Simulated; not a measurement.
# C2H2NSi: results and run times by method

C2H2NSi has 6 atoms, and is taken here as neutral and with spin multiplicity 2. A run at the CCSD(T)/def2-TZVPP level (163 basis functions) needed 99 s, on 2 threads of an Arm Neoverse V1.

Neighbour distances: Si–N 1.76 Å, Si–C 1.82 Å, C–N 1.18 Å, C–H 1.09 Å. Single points, run with an electronic-structure code. Settings: def2-TZVPP (163 functions); unrestricted. Hardware for each run: 2 threads of an Arm Neoverse V1.
- PBE-D4: 4.2 s; energy −421.29136 hartree
- r²SCAN-D4: 9.0 s; energy −421.49774 hartree
- B3LYP-D4: 5.0 s; energy −421.63464 hartree
- PBE0-D4: 6.0 s; energy −421.31996 hartree
- ωB97M-V: 16 s; energy −421.54267 hartree
- CCSD(T) (8 frozen orbitals): 99 s; energy −420.87816 hartree, correlation energy −0.60933 hartree

No ratio to PBE-D4 is drawn for the higher levels, because of different settings or searches for a lower state. ⟨S²⟩ of the unrestricted determinant reaches 1.05, against 0.75 for a pure spin state.

The CCSD(T) run was launched with `dft run in.yaml --threads 2 --pin off --events-out ev --progress --plain --max-ram 4352MiB`.

Each time is the wall time of a single run on a shared host, where other jobs can slow it. The program was a development build of December 2026, and later builds may differ in speed. Unless noted, its times include a search for a lower state from other starts. The results hold for the settings shown, and need not be converged.
